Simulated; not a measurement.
# What PBE0 and CCSD(T) cost for CH2LiSn

CH2LiSn has 5 atoms, and is taken here as neutral and with spin multiplicity 2. A run at the CCSD(T)/def2-TZVP level (107 basis functions) finished in 68 s, on 1 thread of an Arm Neoverse V1. Every run below took under five minutes.

Neighbour distances include: Sn–C 2.05 Å, Li–Sn 2.66 Å, Li–C 1.97 Å, Sn–H 1.87 Å. Single points, computed with an electronic-structure code. Settings: unrestricted; core potential. Each one ran with 1 thread of an Arm Neoverse V1.
- PBE0 (def2-TZVPD, 128 functions; also forces): 13 s; energy −260.99443 hartree, dipole 3.52 D
- CCSD(T) (def2-TZVP, 107 functions; 5 frozen orbitals): 68 s; energy −260.30163 hartree, correlation energy −0.52724 hartree

No ratio is drawn from the two times, since the runs differ in settings. ⟨S²⟩ of the unrestricted determinant reaches 1.37, against 0.75 for a pure spin state. The T1 diagnostic reaches 0.056, so coupled cluster is less dependable here than usual.

The CCSD(T)/def2-TZVP run was launched with `dft run input.yaml --threads 1 --pin off --max-ram 2610MiB --events-out events.jsonl --progress --plain --runs-dir runs`.

Each time is the wall time of a single run on a host shared with other jobs, which makes it rough. The program was a development build of December 2026, and later builds may differ in speed. Unless noted, its times include a search for a lower state from other starts. The results hold for the settings shown, and need not be converged.
